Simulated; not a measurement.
# Timings for SiPH3O: r²SCAN, CCSD(T) and more

SiPH3O (SMILES [O-][SiH]P) has 6 atoms, and is taken here with a charge of −1 and with spin multiplicity 2. A run at the CCSD(T)/def2-SVPD level (95 basis functions) finished in 9.9 s, on 2 threads of an Arm Neoverse V2. Every run below took under a minute.

Neighbour distances: Si–P 2.37 Å, Si–O 1.60 Å, P–H 1.43 to 1.44 Å, Si–H 1.54 Å. Single points, run with an electronic-structure code. Settings: unrestricted. Each one ran with 2 threads of an Arm Neoverse V2.

| Method | Basis | Energy (hartree) | Correlation energy (hartree) | Wall time | Notes |
| --- | --- | --- | --- | --- | --- |
| PBE0 | def2-TZVPD (153 functions) | −707.63239 | – | 3.9 s | also forces |
| MP2 | def2-TZVPPD (187 functions) | −706.87620 | −0.52551 | 3.0 s | 11 frozen orbitals |
| CCSD(T) | def2-SVPD (95 functions) | −706.52488 | −0.48601 | 9.9 s | 11 frozen orbitals |

No ratio to PBE0/def2-TZVPD is drawn for MP2/def2-TZVPPD or CCSD(T)/def2-SVPD, since the runs differ in settings.

Another geometry was used too. Neighbour distances: Si–P 2.28 Å, Si–O 1.54 Å, P–H 1.38 Å, Si–H 1.51 Å. Single point, computed with an electronic-structure code. Settings: def2-SVPD (95 functions); unrestricted; no search from other starts. r²SCAN-D4 took 2.3 s on 2 threads of an Arm Neoverse V2. Result: energy −707.56769 hartree.

The CCSD(T)/def2-SVPD run was launched with `dft run input.yaml --threads 2 --pin off --max-ram 4350MiB --events-out events.jsonl --progress --plain --runs-dir runs`.

Each time is the wall time of a single run on a host shared with other jobs, which makes it rough. The program was a development build of December 2026, and later builds may differ in speed. Unless noted, its times include a search for a lower state from other starts. The results hold for the settings shown, and need not be converged.
